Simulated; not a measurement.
# The cost of calculations on CH6NSi

CH6NSi (SMILES C=[SiH][NH3+]) has 9 atoms, and is taken here with a charge of +1 and with spin multiplicity 1. A run at the CCSD(T)/def2-TZVPP level (188 basis functions) took 36 s, on 2 threads of an Arm Neoverse V2.

Neighbour distances include: Si–N 1.88 Å, Si–C 1.68 Å, Si–H 1.47 Å, N–H 1.02 Å. Single points, run with an electronic-structure code. Settings: def2-TZVPP (188 functions). Each one ran with 2 threads of an Arm Neoverse V2.

| Method | Energy (hartree) | Correlation energy (hartree) | HOMO–LUMO gap (eV) | Wall time | Notes |
| --- | --- | --- | --- | --- | --- |
| PBE-D4 | −385.44353 | – | – | 1.9 s |  |
| r²SCAN-D4 | −385.63124 | – | – | 4.0 s |  |
| B3LYP-D4 | −385.74917 | – | – | 2.8 s |  |
| PBE0-D4 | −385.47936 | – | 5.58 | 2.7 s |  |
| ωB97M-V | −385.64047 | – | – | 8.0 s |  |
| CCSD(T) | −385.07323 | −0.55767 | – | 36 s | 7 frozen orbitals |

On like hardware and at like settings, r²SCAN-D4 took about 2.1 times as long as PBE-D4, ωB97M-V about 4.3 times and CCSD(T) about 19 times.

The CCSD(T) run was launched with `dft run in.yaml --threads 2 --pin off --events-out ev --progress --plain --max-ram 4352MiB`.

Times are wall-clock times, each measured once on a shared host, where other jobs can slow it. The times of the program are those of a development build of December 2026. Unless noted, its times include a search for a lower state from other starts. The results hold for the settings shown, and need not be converged.
